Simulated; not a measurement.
# How long does PBE0 take for Si2NF2?

Si2NF2 (SMILES F[Si](F)=[N+]=[Si]) has 5 atoms, and is taken here with a charge of +1 and with spin multiplicity 3, which need not be its ground state. A run at the PBE0/def2-TZVPD level (203 basis functions) took 24 s, on 1 thread of an Intel Xeon 6975P-C (Granite Rapids). Every run below took under a minute.

Neighbour distances: Si–F 1.57 Å, Si–N 1.61 to 1.62 Å. Single point, computed with an electronic-structure code. Settings: def2-TZVPD (203 functions); unrestricted. PBE0 took 24 s on 1 thread of an Intel Xeon 6975P-C (Granite Rapids). Result: energy −832.75617 hartree.

Another geometry was used too. Neighbour distances: Si–F 1.55 to 1.56 Å, Si–N 1.63 to 1.65 Å. Single point, run with an electronic-structure code. Settings: def2-SVP (78 functions); unrestricted; no search from other starts. r²SCAN-D4 took 2.2 s on 1 thread of an Intel Xeon 6975P-C (Granite Rapids). Result: energy −832.55684 hartree.

The PBE0/def2-TZVPD run was launched with `dft run input.yaml --threads 1 --pin off --max-ram 2610MiB --events-out events.jsonl --progress --plain --runs-dir runs`.

Each time is the wall time of a single run on a shared host, where other jobs can slow it. The times of the program are those of a development build of December 2026. Unless noted, its times include a search for a lower state from other starts. Results belong to these settings; their convergence is not shown here.
